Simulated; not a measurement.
# How long does CCSD(T) take for C4H5Se?

C4H5Se (SMILES C=CC=C[Se-]) has 10 atoms, and is taken here with a charge of −1 and with spin multiplicity 1. A run at the CCSD(T)/def2-SVPD level (161 basis functions) took 53 s, on 4 threads of an Arm Neoverse V1. Every run below took under a minute.

Neighbour distances: C–Se 1.88 Å, C–C 1.36 to 1.44 Å, C–H 1.09 to 1.10 Å. Single points, computed with an electronic-structure code. Each run used 4 threads of an Arm Neoverse V1.
- MP2 (def2-TZVPPD, 290 functions; 13 frozen orbitals): 12 s; energy −2555.20766 hartree, correlation energy −0.93266 hartree
- CCSD(T) (def2-SVPD, 161 functions; 13 frozen orbitals): 53 s; energy −2554.69176 hartree, correlation energy −0.87721 hartree

No cost ratio is given, since the runs differ in settings.

Another geometry was used too. Neighbour distances: C–Se 1.86 Å, C–C 1.33 to 1.43 Å, C–H 1.08 to 1.09 Å. Single point, computed with an electronic-structure code. Settings: def2-SVPD (161 functions); no search from other starts. r²SCAN-D4 took 2.8 s on 4 threads of an Arm Neoverse V1. Result: energy −2556.50372 hartree.

The CCSD(T)/def2-SVPD run was launched with `dft run input.yaml --threads 4 --pin off --max-ram 7830MiB --events-out events.jsonl --progress --plain --runs-dir runs`.

Times are wall-clock times, each measured once on a host shared with other jobs, which makes it rough. The program was a development build of December 2026, and later builds may differ in speed. Unless noted, its times include a search for a lower state from other starts. The results hold for the settings shown, and need not be converged.
